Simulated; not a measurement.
# Timings for CH3AlMgN: HF and r²SCAN

CH3AlMgN (SMILES [MgH][C][N][AlH2]) has 7 atoms, and is taken here as neutral and with spin multiplicity 2. A run at the r²SCAN-D4/def2-SVP level (79 basis functions) finished in 11 s, on 1 thread of an Arm Neoverse N1. Every run below took under a minute.

Neighbour distances include: Al–N 1.80 Å, Mg–C 2.19 Å, C–N 1.21 Å, Al–H 1.54 to 1.55 Å. Single points, run with an electronic-structure code. Settings: unrestricted. Each one ran with 1 thread of an Arm Neoverse N1.
- r²SCAN-D4 (def2-SVP, 79 functions; no search from other starts): 11 s; energy −536.75564 hartree
- HF (STO-3G, 31 functions): 0.98 s; energy −528.90304 hartree

No cost ratio is given, since the runs differ in settings.

The r²SCAN-D4/def2-SVP run was launched with `dft run input.yaml --threads 1 --pin off --max-ram 2610MiB --events-out events.jsonl --progress --plain --runs-dir runs`.

Times are wall-clock times, each measured once on a host shared with other jobs, which makes it rough. The times of the program are those of a development build of December 2026. Unless noted, its times include a search for a lower state from other starts. Results belong to these settings; their convergence is not shown here.
